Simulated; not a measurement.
# Timings for C5H11AlO: r²SCAN, CCSD(T) and more

C5H11AlO has 18 atoms, and is taken here as neutral and with spin multiplicity 1. A run at the CCSD(T)/def2-SVP level (157 basis functions) finished in 1.9 min, on 2 threads of an Intel Xeon at 2.5 GHz (Skylake/Cascade Lake). Every run below took under five minutes.

Neighbour distances include: Al–O 1.98 Å, Al–C 1.97 to 2.00 Å, C–O 1.42 to 1.49 Å, C–C 1.35 to 1.49 Å. Single points, run with an electronic-structure code. Each run used 2 threads of an Intel Xeon at 2.5 GHz (Skylake/Cascade Lake).
- MP2 (def2-TZVPP, 382 functions; 11 frozen orbitals): 57 s; energy −513.75290 hartree, correlation energy −1.17119 hartree
- CCSD(T) (def2-SVP, 157 functions; 11 frozen orbitals): 1.9 min; energy −513.25461 hartree, correlation energy −1.06001 hartree

No cost ratio is given, since the runs differ in settings.

Another geometry was used too. Neighbour distances include: Al–O 1.84 Å, Al–C 2.00 to 2.02 Å, C–O 1.41 to 1.49 Å, C–C 1.33 to 1.49 Å. Single point, run with an electronic-structure code. Settings: def2-SVP (157 functions); no search from other starts. r²SCAN-D4 took 6.3 s on 2 threads of an Intel Xeon at 2.5 GHz (Skylake/Cascade Lake). Result: energy −514.28278 hartree, HOMO–LUMO gap 5.05 eV.

The CCSD(T)/def2-SVP run was launched with `dft run input.yaml --threads 2 --pin off --max-ram 5220MiB --events-out events.jsonl --progress --plain --runs-dir runs`.

Times are wall-clock times, each measured once on a shared host, where other jobs can slow it. The program was a development build of December 2026, and later builds may differ in speed. Unless noted, its times include a search for a lower state from other starts. Results belong to these settings; their convergence is not shown here.
